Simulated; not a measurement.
# The cost of calculations on C3H8BZn

C3H8BZn has 13 atoms, and is taken here with a charge of +1 and with spin multiplicity 1. A run at the r²SCAN-D4/def2-SVP level (127 basis functions) took 3.3 s, on 2 threads of an Arm Neoverse V1. Every run below took under ten seconds.

Neighbour distances include: Zn–C 2.08 Å, C–C 1.48 to 1.54 Å, B–C 1.56 Å, C–H 1.09 to 1.10 Å. Single points, run with an electronic-structure code. Each run used 2 threads of an Arm Neoverse V1.

| Method | Basis | Energy (hartree) | Wall time | Notes |
| --- | --- | --- | --- | --- |
| r²SCAN-D4 | def2-SVP (127 functions) | −1922.58760 | 3.3 s | no search from other starts |
| HF | STO-3G (46 functions) | −1898.35222 | 0.97 s |  |

No cost ratio is given, since the runs differ in settings.

The r²SCAN-D4/def2-SVP run was launched with `dft run input.yaml --threads 2 --pin off --max-ram 4350MiB --events-out events.jsonl --progress --plain --runs-dir runs`.

Times are wall-clock times, each measured once on a host shared with other jobs, which makes it rough. The times of the program are those of a development build of December 2026. Unless noted, its times include a search for a lower state from other starts. The results hold for the settings shown, and need not be converged.
